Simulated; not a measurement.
# The cost of calculations on C5H7ClO2Sn

C5H7ClO2Sn has 16 atoms, and is taken here with a charge of +1 and with spin multiplicity 2. A run at the HSE06-D3(BJ)/ANO-RCC-VTZP level (410 basis functions) finished in 29 s, on one NVIDIA H100 GPU and 5 threads of an AMD EPYC 7R13 (Zen 3). Every run below took under a minute.

Neighbour distances include: Sn–Cl 2.45 Å, Sn–O 2.08 to 2.09 Å, C–O 1.25 to 1.26 Å, C–C 1.36 to 1.50 Å. The geometry need not be a minimum. Single point with forces, computed with an electronic-structure code. Settings: ANO-RCC-VTZP (410 functions); unrestricted. HSE06-D3(BJ) took 29 s on one NVIDIA H100 GPU and 5 threads of an AMD EPYC 7R13 (Zen 3). Result: energy −6982.58670 hartree.

Another geometry was used too. Neighbour distances include: Sn–Cl 2.42 Å, Sn–O 2.09 to 2.18 Å, C–O 1.22 to 1.26 Å, C–C 1.37 to 1.52 Å. The geometry need not be a minimum. Single point with forces, computed with an electronic-structure code. Settings: def2-mTZVPP (241 functions); unrestricted; core potential. LDA took 24 s on 5 threads of an AMD EPYC 7R13 (Zen 3). Result: energy −1014.91948 hartree.

The HSE06-D3(BJ)/ANO-RCC-VTZP run was launched with `dft run in.yaml --threads 5 --pin off --events-out ev --progress --plain --max-ram 66560MiB --backend cuda --devices 0, --max-vram 37GiB`.

Times are wall-clock times, each measured once on a shared host, where other jobs can slow it. Other jobs may have used the GPU too. The program was a development build of December 2026, and later builds may differ in speed. Unless noted, its times include a search for a lower state from other starts. Results belong to these settings; their convergence is not shown here.
